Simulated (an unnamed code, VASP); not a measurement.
What r²SCAN cost for Li4WO5

The system is a crystal of composition Li4WO5. A relaxation of cell and atoms at the r²SCAN+rVV10 level (10 atoms, 8×8×4 k mesh) took 5.2 min in the unnamed code, on 4 threads of an Intel Xeon at 2.5 GHz (Skylake/Cascade Lake).

Starting cell: 10 atoms, space group C2/m, edges of 5.153, 5.153 and 7.463 Å, angles of 120.3°, 120.3° and 33.1°, 9.20 Å³ per atom. Relaxation of cell and atoms, computed with the unnamed code. Settings: plane waves to 500 eV with PAW; an 8×8×4 k mesh; no spin polarisation. r²SCAN+rVV10 took 5.2 min on 4 threads of an Intel Xeon at 2.5 GHz (Skylake/Cascade Lake). Result: relaxed volume 9.14 Å³/atom, no gap.

The cell is the same as at the start above. Single point with forces and stress, run with VASP 6.6.1. Settings: plane waves to 750 eV with PAW (Li_sv, O, W_sv); an 8×8×4 k mesh; no spin polarisation; PBEsol. Result: no gap, pressure 1.0 GPa, largest force 0.245 eV/Å.

The r²SCAN+rVV10 run was launched with:
    dft run input.yaml --threads 4 --pin off --max-ram 4608MiB --backend cpu --events-out ev --progress --plain --runs-dir out

Times are wall-clock times, each measured once on a shared host, where other jobs can slow it. The unnamed code was a development build of December 2026, and later builds may differ in speed. The results hold for the settings shown, and need not be converged.
